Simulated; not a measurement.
# Timings for C215N: PBEsol and HSE06

The system is a supercell of composition C215N with a charge of −1 per cell. A run at the HSE06 level (216 atoms, 1×1×1 shifted k mesh) took 59 s, on one NVIDIA GB200 GPU and 8 threads of an Arm Neoverse V2. Every run below took under five minutes.

Cell: 216 atoms, edges of 10.661 Å, angles of 90°, 5.61 Å³ per atom. Single point with forces, populations and analysis of states, computed with an electronic-structure code. Settings: plane waves to 420 eV with PAW; a 1×1×1 shifted k mesh; no spin polarisation; symmetry off. HSE06 took 59 s on one NVIDIA GB200 GPU and 8 threads of an Arm Neoverse V2. Result: gap 1.98 eV, largest force 0.726 eV/Å.

The forces show that the atoms are well away from equilibrium.

Starting cell: 216 atoms, edges of 10.661 Å, angles of 90°, 5.61 Å³ per atom. Its atoms' positions may differ from those above. Relaxation of the atoms, run with an electronic-structure code. Further output: populations. Settings: plane waves to 420 eV with PAW; a 1×1×1 shifted k mesh; no spin polarisation; symmetry off. PBEsol took 15 s on one NVIDIA GB200 GPU and 8 threads of an Arm Neoverse V2. Result: gap 1.10 eV.

The HSE06 run was launched with `dft run in.yaml --threads 8 --pin off --max-ram 118750MiB --runs-dir r --events-out ev --progress --plain --backend cuda --devices 0, --max-vram 170GiB`.

Times are wall-clock times, each measured once on a host shared with other jobs, which makes it rough. Other jobs may have used the GPU too. The times of the program are those of a development build of December 2026. Gaps lie between the cell's highest filled and lowest empty level on the k mesh. The results hold for the settings shown, and need not be converged.
